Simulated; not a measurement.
# How long does CCSD(T) take for C2H6Si?

C2H6Si has 9 atoms, and is taken here as neutral and with spin multiplicity 1. A run at the CCSD(T)/def2-TZVPP level (188 basis functions) needed 35 s, on 4 threads of an AMD EPYC. Every run below took under a minute.

Neighbour distances: Si–C 1.70 to 1.86 Å, Si–H 1.48 Å, C–H 1.08 to 1.09 Å. The geometry need not be a minimum. Single points, computed with an electronic-structure code. Each one ran with 4 threads of an AMD EPYC.

| Method | Basis | Energy (hartree) | Correlation energy (hartree) | HOMO–LUMO gap (eV) | Wall time | Notes |
| --- | --- | --- | --- | --- | --- | --- |
| BLYP-D4 | def2-TZVPP (188 functions) | −369.27262 | – | – | 3.7 s |  |
| PBE-D4 | def2-TZVPP (188 functions) | −369.04700 | – | – | 3.4 s |  |
| B97M-V | def2-TZVPP (188 functions) | −369.23743 | – | – | 10 s |  |
| r²SCAN-D4 | def2-TZVPP (188 functions) | −369.23061 | – | – | 6.0 s |  |
| B3LYP-D4 | def2-TZVPP (188 functions) | −369.34712 | – | – | 6.0 s |  |
| PBE0-D4 | def2-TZVPP (188 functions) | −369.08724 | – | 5.58 | 6.1 s |  |
| ωB97M-V | def2-TZVPP (188 functions) | −369.23328 | – | – | 12 s |  |
| B2PLYP | def2-TZVPP (188 functions) | −369.10855 | – | – | 6.5 s | 7 frozen orbitals |
| MP2 | def2-QZVPP (364 functions) | −368.66387 | −0.50065 | – | 21 s | 7 frozen orbitals |
| RPA@PBE | def2-TZVPP (188 functions) | −368.94489 | −0.82817 | – | 6.0 s | 7 frozen orbitals |
| CCSD(T) | def2-TZVPP (188 functions) | −368.68163 | −0.53126 | – | 35 s | 7 frozen orbitals |

With matching settings and hardware, B2PLYP/def2-TZVPP took about 1.9 times as long as PBE-D4/def2-TZVPP, RPA@PBE/def2-TZVPP about 1.8 times and CCSD(T)/def2-TZVPP about 10 times. No ratio to PBE-D4/def2-TZVPP is drawn for B3LYP-D4/def2-TZVPP, PBE0-D4/def2-TZVPP or MP2/def2-QZVPP, because of different settings or possibly different loads on the hosts.

The CCSD(T)/def2-TZVPP run was launched with `dft run in.yaml --threads 4 --pin off --events-out ev --progress --plain --max-ram 9574MiB`.

Times are wall-clock times, each measured once on a shared host, where other jobs can slow it. The times of the program are those of a development build of December 2026. Unless noted, its times include a search for a lower state from other starts. Results belong to these settings; their convergence is not shown here.
